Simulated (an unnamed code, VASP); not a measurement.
# Timings for B6F18: r²SCAN

The system is a disordered cell of composition B6F18. A relaxation of the atoms at the r²SCAN-D3(BJ) level (24 atoms, 1×1×1 k mesh) took 74 s in the unnamed code, on 2 threads of an Intel Xeon 6975P-C (Granite Rapids).

Starting cell: 24 atoms, edges of 7.560 Å, angles of 90°, 18.00 Å³ per atom. Relaxation of the atoms, run with the unnamed code. Settings: plane waves to 500 eV with PAW; a 1×1×1 k mesh; no spin polarisation. r²SCAN-D3(BJ) took 74 s on 2 threads of an Intel Xeon 6975P-C (Granite Rapids). Result: gap 8.82 eV.

Another structure of this composition: 24 atoms, edges of 7.804 Å, angles of 90°, 19.80 Å³ per atom. Single point with forces and stress, run with VASP 6.6.1. Settings: plane waves to 520 eV with PAW (B, F); a 1×1×1 k mesh; no spin polarisation; PBE-D3(BJ) with 1 MPI rank on an Intel Xeon 6975P-C (Granite Rapids). Result: pressure 0.1 GPa, largest force 0.262 eV/Å.

The r²SCAN-D3(BJ) run was launched with `dft run input.yaml --threads 2 --pin off --max-ram 5120MiB --backend cpu --events-out ev --progress --plain --runs-dir out`.

Each time is the wall time of a single run on a shared host, where other jobs can slow it. The unnamed code was a development build of December 2026, and later builds may differ in speed. Gaps lie between the cell's highest filled and lowest empty level on the k mesh. The 1×1×1 mesh is coarse, and a denser one would cost more. Results belong to these settings; their convergence is not shown here.
